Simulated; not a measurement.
# What HF and r²SCAN cost for C2H2FS

C2H2FS (SMILES F.[C]1[CH]S1) has 6 atoms, and is taken here as neutral and with spin multiplicity 2. A run at the r²SCAN-D4/def2-SVP level (70 basis functions) needed 6.6 s, on 1 thread of an AMD EPYC (Zen 3). Every run below took under ten seconds.

Neighbour distances: C–S 1.74 to 1.83 Å, C–C 1.33 Å, F–H 0.97 Å, C–H 1.07 Å. No bond of normal length joins C2HS and HF, which come within 1.72 Å. Single points, run with an electronic-structure code. Settings: unrestricted. Each one ran with 1 thread of an AMD EPYC (Zen 3).

| Method | Basis | Energy (hartree) | Wall time | Notes |
| --- | --- | --- | --- | --- |
| r²SCAN-D4 | def2-SVP (70 functions) | −574.91920 | 6.6 s | no search from other starts |
| HF | STO-3G (26 functions) | −566.96083 | 1.2 s |  |

No cost ratio is given, since the runs differ in settings.

The r²SCAN-D4/def2-SVP run was launched with `dft run input.yaml --threads 1 --pin off --max-ram 2610MiB --events-out events.jsonl --progress --plain --runs-dir runs`.

Each time is the wall time of a single run on a host shared with other jobs, which makes it rough. The times of the program are those of a development build of December 2026. Unless noted, its times include a search for a lower state from other starts. Results belong to these settings; their convergence is not shown here.
